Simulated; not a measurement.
# CO3S at 2 levels of theory: results, times and hardware

CO3S has 5 atoms, and is taken here as neutral and with spin multiplicity 3, which need not be its ground state. A run at the PBE0/def2-TZVPD level (203 basis functions) finished in 17 s, on 1 thread of an AMD EPYC (Zen 3).

Neighbour distances: S–O 1.74 Å, C–S 2.23 Å, C–O 1.18 to 1.36 Å. Single point, run with an electronic-structure code. Settings: def2-TZVPD (203 functions); unrestricted. PBE0 took 17 s on 1 thread of an AMD EPYC (Zen 3). Result: energy −661.56990 hartree.

Another geometry was used too. Neighbour distances: S–O 1.69 Å, C–S 2.18 Å, C–O 1.18 to 1.36 Å. Single point, run with an electronic-structure code. Settings: def2-SVP (74 functions); unrestricted; no search from other starts. r²SCAN-D4 took 5.7 s on 1 thread of an AMD EPYC (Zen 3). Result: energy −661.35612 hartree.

The PBE0/def2-TZVPD run was launched with `dft run input.yaml --threads 1 --pin off --max-ram 2610MiB --events-out events.jsonl --progress --plain --runs-dir runs`.

Times are wall-clock times, each measured once on a host shared with other jobs, which makes it rough. The program was a development build of December 2026, and later builds may differ in speed. Unless noted, its times include a search for a lower state from other starts. Results belong to these settings; their convergence is not shown here.
